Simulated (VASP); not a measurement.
# Zn5O3: results and run times by method

The system is a crystal of composition Zn5O3. A run at the r²SCAN level (8 atoms, 12×12×4 k mesh) took 22 min in VASP, with 1 MPI rank on an Intel Xeon.

Cell: 8 atoms, space group P-6m2, edges of 3.332, 3.332 and 13.167 Å, angles of 90°, 90° and 120°, 15.83 Å³ per atom. Single points with forces and stress, computed with VASP 6.6.1. Settings: a 12×12×4 k mesh; no spin polarisation.

| Method | Basis | Gap (eV) | Pressure (GPa) | Largest force (eV/Å) | Wall time | Hardware |
| --- | --- | --- | --- | --- | --- | --- |
| PBE | PAW (O, Zn), 520 eV | none | 0.6 | 0.013 | 3.9 min | 1 MPI rank, Intel Xeon 6975P-C (Granite Rapids) |
| r²SCAN | PAW (O, Zn), 660 eV | none | −3.5 | 0.131 | 22 min | 1 MPI rank, Intel Xeon |

No ratio is drawn from the two times, since the runs differ in hardware and settings. The time of r²SCAN includes a first step with PBE, which took 6.3 min.

Each step of the r²SCAN run was launched with `mpirun -np 1 vasp_std > vasp.out`.

Times are wall-clock times, each measured once on a host shared with other jobs, which makes it rough. The results hold for the settings shown, and need not be converged.
